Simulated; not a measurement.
C4H4ClF3S: results and run times by method

C4H4ClF3S (SMILES FC(F)(F)CC(=S)CCl) has 13 atoms, and is taken here as neutral and with spin multiplicity 3, which need not be its ground state. A run at the PBE0/def2-SVPD level (235 basis functions) needed 19 s, on 4 threads of an Arm Neoverse V1. Every run below took under a minute.

Neighbour distances include: C–Cl 1.81 Å, C–S 1.64 Å, C–F 1.35 to 1.36 Å, C–C 1.51 to 1.53 Å. Single point, computed with an electronic-structure code. Settings: def2-SVPD (235 functions); unrestricted. PBE0 took 19 s on 4 threads of an Arm Neoverse V1. Result: energy −1311.35890 hartree.

Another geometry was used too. Neighbour distances include: C–Cl 1.80 Å, C–S 1.62 Å, C–F 1.34 Å, C–C 1.49 to 1.53 Å. Single point, computed with an electronic-structure code. Settings: def2-SVP (154 functions); unrestricted; no search from other starts. r²SCAN-D4 took 5.7 s on 4 threads of an Arm Neoverse V1. Result: energy −1311.80543 hartree.

The PBE0/def2-SVPD run was launched with:
    dft run input.yaml --threads 4 --pin off --max-ram 7830MiB --events-out events.jsonl --progress --plain --runs-dir runs

Each time is the wall time of a single run on a shared host, where other jobs can slow it. The program was a development build of December 2026, and later builds may differ in speed. Unless noted, its times include a search for a lower state from other starts. The results hold for the settings shown, and need not be converged.
